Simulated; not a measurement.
# What PBE and B3LYP cost for CH2LiN

CH2LiN has 5 atoms, and is taken here as neutral and with spin multiplicity 1. A geometry optimisation at the B3LYP-D4/def2-TZVP level (88 basis functions) needed 15 s, on 2 threads of an Arm Neoverse V2.

Neighbour distances at the start: C–N 1.24 Å, Li–N 1.68 Å, N–H 1.04 Å, C–H 1.11 to 1.31 Å. Geometry optimisation, run with an electronic-structure code. Settings: def2-TZVP (88 functions). B3LYP-D4 took 15 s on 2 threads of an Arm Neoverse V2. Result: energy −101.57337 hartree, dipole 5.80 D.

Neighbour distances at the start: C–N 1.24 Å, Li–N 1.70 Å, N–H 1.02 Å, C–H 0.83 to 1.11 Å. Geometry optimisation, computed with an electronic-structure code. Settings: def2-SVP (47 functions). PBE-D4 took 12 s on 2 threads of an Arm Neoverse V1. Result: energy −101.32945 hartree, dipole 2.80 D.

The B3LYP-D4/def2-TZVP run was launched with `dft run input.yaml --threads 2 --pin off --max-ram 3072MiB --backend cpu --events-out ev --progress --plain --runs-dir out`.

Each time is the wall time of a single run on a shared host, where other jobs can slow it. The program was a development build of December 2026, and later builds may differ in speed. Unless noted, its times include a search for a lower state from other starts. The results hold for the settings shown, and need not be converged.
